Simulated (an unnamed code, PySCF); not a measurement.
C3H10B2FN: results and run times by method

C3H10B2FN (SMILES BN(CC)CBF) has 17 atoms, and is taken here as neutral and with spin multiplicity 1. A run at the CCSD(T)/def2-SVP level (148 basis functions) needed 39 s in the unnamed code, on 4 threads of an Arm Neoverse V1.

Neighbour distances include: B–F 1.33 Å, C–N 1.46 to 1.47 Å, C–C 1.53 Å, B–N 1.40 Å. Single points, run with the unnamed code. Hardware for each run: 4 threads of an Arm Neoverse V1.

Method   Basis                       Energy (hartree)  Correlation energy (hartree)  Wall time  Notes
MP2      def2-TZVPP (357 functions)  −324.06689        −1.18547                      10 s       7 frozen orbitals
CCSD(T)  def2-SVP (148 functions)    −323.57051        −1.05588                      39 s       7 frozen orbitals

No ratio is drawn from the two times, since the runs differ in settings.

Another geometry was used too. Neighbour distances include: B–F 1.32 Å, C–N 1.45 to 1.46 Å, B–N 1.38 Å, C–C 1.53 Å. NMR calculation with field gradients, run with PySCF 2.14.0 (with in-house routines). Settings: pcSseg-1 (169 functions); density fitting; PBE0. Result: mean C shielding 143.2 ppm, mean H shielding 28.61 ppm, HOMO–LUMO gap 6.89 eV.

Another geometry was used too. Neighbour distances include: B–F 1.31 Å, C–N 1.45 to 1.46 Å, C–C 1.53 Å, B–N 1.38 Å. Single point, computed with the unnamed code. Settings: def2-SVP (148 functions); no search from other starts. r²SCAN-D4 took 2.1 s on 4 threads of an Arm Neoverse V1. Result: energy −324.27183 hartree.

The CCSD(T)/def2-SVP run was launched with:
    dft run input.yaml --threads 4 --pin off --max-ram 7830MiB --events-out events.jsonl --progress --plain --runs-dir runs

Each time is the wall time of a single run on a shared host, where other jobs can slow it. The unnamed code was a development build of December 2026, and later builds may differ in speed. Unless noted, its times include a search for a lower state from other starts. The results hold for the settings shown, and need not be converged.
